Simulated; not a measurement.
# How long does r²SCAN take for Si2N2H7?

Si2N2H7 (SMILES [NH3+][SiH]=N[SiH3]) has 11 atoms, and is taken here with a charge of +1 and with spin multiplicity 1. A run at the r²SCAN-D4/def2-SVP level (99 basis functions) finished in 1.6 s, on 2 threads of an Intel Xeon Platinum 8259CL (Cascade Lake). Every run below took under ten seconds.

Neighbour distances: Si–N 1.59 to 1.96 Å, Si–H 1.45 to 1.46 Å, N–H 1.02 Å. Single points, computed with an electronic-structure code. Each run used 2 threads of an Intel Xeon Platinum 8259CL (Cascade Lake).

| Method | Basis | Energy (hartree) | HOMO–LUMO gap (eV) | Wall time | Notes |
| --- | --- | --- | --- | --- | --- |
| r²SCAN-D4 | def2-SVP (99 functions) | −692.05796 | 3.65 | 1.6 s | no search from other starts |
| HF | STO-3G (35 functions) | −682.57205 | – | 0.24 s |  |

No cost ratio is given, since the runs differ in settings.

The r²SCAN-D4/def2-SVP run was launched with `dft run input.yaml --threads 2 --pin off --max-ram 4350MiB --events-out events.jsonl --progress --plain --runs-dir runs`.

Times are wall-clock times, each measured once on a host shared with other jobs, which makes it rough. The program was a development build of December 2026, and later builds may differ in speed. Unless noted, its times include a search for a lower state from other starts. Results belong to these settings; their convergence is not shown here.
